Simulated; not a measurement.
# CHFSi at 12 levels of theory: results, times and hardware

CHFSi has 4 atoms, and is taken here with a charge of +1 and with spin multiplicity 2. A run at the CCSD(T)/def2-QZVPP level (214 basis functions) needed 78 s, on 4 threads of an Intel Xeon Platinum 8259CL (Cascade Lake). Every run below took under five minutes.

Neighbour distances: Si–C 1.86 Å, C–F 1.33 Å, C–H 1.09 Å. Single points, run with an electronic-structure code. Settings: unrestricted.

| Method | Basis | Energy (hartree) | Correlation energy (hartree) | Wall time | Hardware | Notes |
| --- | --- | --- | --- | --- | --- | --- |
| BLYP | def2-QZVPP (214 functions) | −427.70068 | – | 29 s | 1 thread, Intel Xeon Platinum 8259CL (Cascade Lake) |  |
| PBE | def2-QZVPP (214 functions) | −427.41529 | – | 23 s | 1 thread, Intel Xeon Platinum 8259CL (Cascade Lake) |  |
| B97M-V | def2-QZVPP (214 functions) | −427.58945 | – | 42 s | 1 thread, Intel Xeon Platinum 8259CL (Cascade Lake) |  |
| r²SCAN | def2-QZVPP (214 functions) | −427.60554 | – | 40 s | 1 thread, Intel Xeon Platinum 8259CL (Cascade Lake) |  |
| HF | def2-QZVPP (214 functions) | −426.51749 | – | 32 s | 1 thread, Intel Xeon Platinum 8259CL (Cascade Lake) |  |
| B3LYP | def2-QZVPP (214 functions) | −427.72499 | – | 22 s | 1 thread, Intel Xeon Platinum 8259CL (Cascade Lake) |  |
| PBE0 | def2-QZVPP (214 functions) | −427.43415 | – | 33 s | 1 thread, Intel Xeon Platinum 8259CL (Cascade Lake) |  |
| ωB97M-V | def2-QZVPP (214 functions) | −427.64813 | – | 61 s | 1 thread, Intel Xeon Platinum 8259CL (Cascade Lake) |  |
| B2PLYP | def2-QZVPP (214 functions) | −427.50573 | – | 51 s | 1 thread, Intel Xeon Platinum 8259CL (Cascade Lake) | 7 frozen orbitals |
| RPA@PBE | cc-pVDZ (51 functions) | −427.00617 | −0.59686 | 4.4 s | 1 thread, AMD EPYC 7R13 (Zen 3) | 7 frozen orbitals |
| CCSD(T) | def2-QZVPP (214 functions) | −427.04864 | −0.53114 | 78 s | 4 threads, Intel Xeon Platinum 8259CL (Cascade Lake) | 7 frozen orbitals |
| CCSDT(Q) | cc-pVDZ (51 functions) | −426.84171 | −0.40006 | 6.5 s | 1 × NVIDIA H100 + 2 threads, AMD EPYC 7R13 (Zen 3) | 7 frozen orbitals |

No ratio to PBE/def2-QZVPP is drawn for the higher levels, because of different hardware or settings or searches for a lower state.

The CCSD(T)/def2-QZVPP run was launched with `dft run in.yaml --threads 4 --pin off --events-out ev --progress --plain --max-ram 9574MiB`.

Each time is the wall time of a single run on a host shared with other jobs, which makes it rough. Other jobs may have used the GPU too. The program was a development build of December 2026, and later builds may differ in speed. Unless noted, its times include a search for a lower state from other starts. The results hold for the settings shown, and need not be converged.
